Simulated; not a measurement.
# C2H2Ca at 3 levels of theory: results, times and hardware

C2H2Ca (SMILES [CH2][C][Ca]) has 5 atoms, and is taken here as neutral and with spin multiplicity 3, which need not be its ground state. A run at the CCSD(T)/def2-TZVPP level (126 basis functions) needed 49 s, on 1 thread of an Intel Xeon Platinum 8375C (Ice Lake).

Neighbour distances: Ca–C 2.29 Å, C–C 1.33 Å, C–H 1.11 Å. Single points, run with an electronic-structure code. Settings: unrestricted. Each one ran with 1 thread of an Intel Xeon Platinum 8375C (Ice Lake).
- PBE0 (def2-TZVPD, 128 functions; also forces): 5.4 s; energy −754.63691 hartree, dipole 1.89 D
- CCSD(T) (def2-TZVPP, 126 functions; 7 frozen orbitals): 49 s; energy −754.14416 hartree, correlation energy −0.53682 hartree

No ratio is drawn from the two times, since the runs differ in settings. ⟨S²⟩ of the unrestricted determinant reaches 2.17, against 2.00 for a pure spin state.

Another geometry was used too. Neighbour distances: Ca–C 2.30 Å, C–C 1.31 Å, C–H 1.10 Å. Single point, run with an electronic-structure code. Settings: def2-SVP (62 functions); unrestricted; no search from other starts. r²SCAN-D4 took 2.5 s on 1 thread of an Intel Xeon Platinum 8375C (Ice Lake). Result: energy −754.65161 hartree.

The CCSD(T)/def2-TZVPP run was launched with `dft run input.yaml --threads 1 --pin off --max-ram 2610MiB --events-out events.jsonl --progress --plain --runs-dir runs`.

Times are wall-clock times, each measured once on a shared host, where other jobs can slow it. The program was a development build of December 2026, and later builds may differ in speed. Unless noted, its times include a search for a lower state from other starts. The results hold for the settings shown, and need not be converged.
